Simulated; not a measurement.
# C4H4ClFSi at 3 levels of theory: results, times and hardware

C4H4ClFSi (SMILES F[SiH]1C=CC(Cl)=C1) has 11 atoms, and is taken here as neutral and with spin multiplicity 1. A run at the CCSD(T)/def2-SVP level (126 basis functions) needed 18 s, on 2 threads of an Intel Xeon Platinum 8488C (Sapphire Rapids). Every run below took under a minute.

Neighbour distances include: C–Cl 1.73 Å, Si–F 1.63 Å, Si–C 1.86 to 1.87 Å, C–C 1.34 to 1.49 Å. Single points, computed with an electronic-structure code. Hardware for each run: 2 threads of an Intel Xeon Platinum 8488C (Sapphire Rapids).

| Method | Basis | Energy (hartree) | Correlation energy (hartree) | Wall time | Notes |
| --- | --- | --- | --- | --- | --- |
| MP2 | def2-TZVPP (295 functions) | −1003.00716 | −1.17482 | 11 s | 15 frozen orbitals |
| CCSD(T) | def2-SVP (126 functions) | −1002.27161 | −1.00660 | 18 s | 15 frozen orbitals |

No ratio is drawn from the two times, since the runs differ in settings.

Another geometry was used too. Neighbour distances include: C–Cl 1.72 Å, Si–F 1.61 Å, Si–C 1.88 to 1.89 Å, C–C 1.34 to 1.46 Å. Single point, computed with an electronic-structure code. Settings: def2-SVP (126 functions); no search from other starts. r²SCAN-D4 took 1.8 s on 2 threads of an Intel Xeon Platinum 8488C (Sapphire Rapids). Result: energy −1003.77518 hartree, HOMO–LUMO gap 3.19 eV.

The CCSD(T)/def2-SVP run was launched with `dft run input.yaml --threads 2 --pin off --max-ram 5220MiB --events-out events.jsonl --progress --plain --runs-dir runs`.

Times are wall-clock times, each measured once on a shared host, where other jobs can slow it. The program was a development build of December 2026, and later builds may differ in speed. Unless noted, its times include a search for a lower state from other starts. The results hold for the settings shown, and need not be converged.
